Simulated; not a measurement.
# The cost of calculations on SnH4O2

SnH4O2 (SMILES [OH][SnH2][OH]) has 7 atoms, and is taken here as neutral and with spin multiplicity 3, which need not be its ground state. A run at the CCSD(T)/def2-TZVP level (136 basis functions) needed 2.5 min, on 2 threads of an Arm Neoverse V1. Every run below took under five minutes.

Neighbour distances: Sn–O 2.13 to 2.28 Å, Sn–H 1.74 to 1.77 Å, O–H 0.97 Å. Single point, computed with an electronic-structure code. Settings: def2-TZVP (136 functions); unrestricted; core potential. CCSD(T) (6 frozen orbitals) took 2.5 min on 2 threads of an Arm Neoverse V1. Result: energy −366.18500 hartree, correlation energy −0.82503 hartree.

Another geometry was used too. Neighbour distances: Sn–O 1.98 Å, Sn–H 1.71 Å, O–H 0.96 Å. Single point, run with an electronic-structure code. Settings: def2-TZVPD (172 functions); unrestricted; core potential. PBE0 took 24 s on 2 threads of an Arm Neoverse V1. Result: energy −366.86893 hartree.

The CCSD(T)/def2-TZVP run was launched with `dft run input.yaml --threads 2 --pin off --max-ram 5220MiB --events-out events.jsonl --progress --plain --runs-dir runs`.

Times are wall-clock times, each measured once on a shared host, where other jobs can slow it. The program was a development build of December 2026, and later builds may differ in speed. Unless noted, its times include a search for a lower state from other starts. Results belong to these settings; their convergence is not shown here.
